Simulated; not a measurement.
# SiNH2F at 15 levels of theory: results, times and hardware

SiNH2F (SMILES N[Si]F) has 5 atoms, and is taken here as neutral and with spin multiplicity 3, which need not be its ground state. A run at the CCSD(T)/def2-TZVP level (111 basis functions) needed 84 s, on 1 thread of an AMD EPYC 7R43 (Zen 3).

Neighbour distances: Si–F 1.62 Å, Si–N 1.70 Å, N–H 1.01 Å. Single points, computed with an electronic-structure code. Settings: unrestricted.

| Method | Basis | Energy (hartree) | Correlation energy (hartree) | Wall time | Hardware | Notes |
| --- | --- | --- | --- | --- | --- | --- |
| PBE | STO-3G (21 functions) | −439.27657 | – | 2.2 s | 1 thread, Arm Neoverse V1 |  |
| SVWN5 | STO-3G (21 functions) | −437.30232 | – | 1.3 s | 1 thread, Arm Neoverse V1 |  |
| r²SCAN | STO-3G (21 functions) | −439.53431 | – | 5.1 s | 1 thread, Arm Neoverse V1 |  |
| HF | STO-3G (21 functions) | −438.42876 | – | 0.16 s | 1 thread, Arm Neoverse V1 |  |
| HSE06 | STO-3G (21 functions) | −439.33876 | – | 2.8 s | 1 thread, Arm Neoverse V1 |  |
| PBE0 | STO-3G (21 functions) | −439.35082 | – | 2.2 s | 1 thread, Arm Neoverse V1 |  |
| ωB97M-V | STO-3G (21 functions) | −439.62341 | – | 30 s | 1 thread, Arm Neoverse V1 |  |
| B2PLYP | STO-3G (21 functions) | −439.26737 | – | 2.4 s | 1 thread, Arm Neoverse V1 | 7 frozen orbitals |
| MP2 | STO-3G (21 functions) | −438.50312 | −0.07436 | 0.18 s | 1 thread, Arm Neoverse V1 | 7 frozen orbitals |
| RPA@PBE | STO-3G (21 functions) | −438.59647 | −0.20357 | 2.8 s | 1 thread, Arm Neoverse V1 | 7 frozen orbitals |
| CCSD(T) | STO-3G (21 functions) | −438.52905 | −0.10030 | 0.34 s | 1 thread, Arm Neoverse V1 | 7 frozen orbitals |
| CCSD(T) | def2-TZVP (111 functions) | −444.60724 | −0.56122 | 84 s | 1 thread, AMD EPYC 7R43 (Zen 3) | 7 frozen orbitals |
| CCSDT | STO-3G (21 functions) | −438.52988 | −0.10112 | 1.3 s | 1 thread, Arm Neoverse V1 | 7 frozen orbitals |
| CCSDT(Q) | STO-3G (21 functions) | −438.52999 | −0.10124 | 1.8 s | 1 thread, Arm Neoverse V1 | 7 frozen orbitals |
| CCSDTQ | STO-3G (21 functions) | −438.52992 | −0.10116 | 1.7 min | 1 thread, Arm Neoverse V1 | 7 frozen orbitals |
| full CI | STO-3G (21 functions) | −438.52990 | – | 22 s | 1 thread, Arm Neoverse V1 | 7 frozen orbitals |

No ratio to PBE/STO-3G is drawn for the higher levels, because of different hardware or settings or searches for a lower state. CCSDTQ/STO-3G lies 0.87 millihartree below CCSD(T)/STO-3G.

The CCSD(T)/def2-TZVP run was launched with `dft run job.yaml --threads 1 --pin off --max-ram 2610MiB --events-out events.jsonl --progress --plain --runs-dir runs`.

Times are wall-clock times, each measured once on a host shared with other jobs, which makes it rough. The times of the program are those of a development build of December 2026. Unless noted, its times include a search for a lower state from other starts. Results belong to these settings; their convergence is not shown here.
